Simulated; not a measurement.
# Timings for Cd7H20Te7: PBE, PBE0 and more

Cd7H20Te7 has 34 atoms, and is taken here with a charge of −1 and with spin multiplicity 2. A run at the PBE0-D4/def2-TZVP level (750 basis functions) took 17 s, on one NVIDIA H100 GPU and 2 threads of an AMD EPYC 7R13 (Zen 3).

Neighbour distances: Cd–Te 2.90 to 3.21 Å, Cd–Cd 3.12 to 3.53 Å, Te–H 1.66 to 1.69 Å, Cd–H 1.68 to 1.93 Å. No bond of normal length joins Cd6H13Te4 and CdH7Te3, which come within 3.64 Å. Single points, computed with an electronic-structure code. Settings: def2-TZVP (750 functions); unrestricted; no search from other starts; density fitting; core potential. Each run used one NVIDIA H100 GPU and 2 threads of an AMD EPYC 7R13 (Zen 3).

| Method | Energy (hartree) | Wall time | Notes |
| --- | --- | --- | --- |
| PBE-D4 | −3062.64485 | 9.5 s | started from an earlier run |
| PBE0-D4 | −3062.70820 | 17 s |  |
| r²SCANh-D4 | −3063.61494 | 20 s | started from an earlier run |

No ratio to PBE-D4 is drawn for PBE0-D4 or r²SCANh-D4, because of different settings or a start from an earlier run. The highest filled level lies above zero in at least one run, where the extra charge is then held only by the finite basis.

The PBE0-D4 run was launched with `dft run in.yaml --threads 2 --pin off --events-out ev --progress --plain --max-ram 20480MiB --backend cuda --devices 0, --max-vram 18GiB`.

Times are wall-clock times, each measured once on a host shared with other jobs, which makes it rough. Other jobs may have used the GPU too. The times of the program are those of a development build of December 2026. Results belong to these settings; their convergence is not shown here.
